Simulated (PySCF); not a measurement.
# How long does PBE0 take for C6H7N?

C6H7N (SMILES C=CN=CC#CC) has 14 atoms, and is taken here as neutral and with spin multiplicity 1. An NMR calculation at the PBE0/pcSseg-1 level (154 basis functions) took 25 s in PySCF, on 1 thread of an Arm Neoverse N1. Every run below took under a minute.

Neighbour distances: C–N 1.27 to 1.37 Å, C–C 1.20 to 1.44 Å, C–H 1.07 to 1.10 Å. NMR calculations with field gradients, computed with PySCF 2.14.0 (with in-house routines). Settings: density fitting. Each run used 1 thread of an Arm Neoverse N1.

| Method | Basis | Mean C shielding (ppm) | Mean H shielding (ppm) | HOMO–LUMO gap (eV) | Wall time | Notes |
| --- | --- | --- | --- | --- | --- | --- |
| B3LYP | STO-3G (42 functions) | 155.1 | 29.03 | 5.20 | 6.7 s |  |
| PBE0 | pcSseg-1 (154 functions) | 88.6 | 27.34 | 5.13 | 25 s |  |
| X3LYP | cc-pVDZ (133 functions) | 104.6 | 27.59 | 4.90 | 24 s | also a triplet excitation |

No ratio to B3LYP/STO-3G is drawn for PBE0/pcSseg-1 or X3LYP/cc-pVDZ, since the runs differ in settings.

Times are wall-clock times, each measured once on a shared host, where other jobs can slow it. The results hold for the settings shown, and need not be converged.
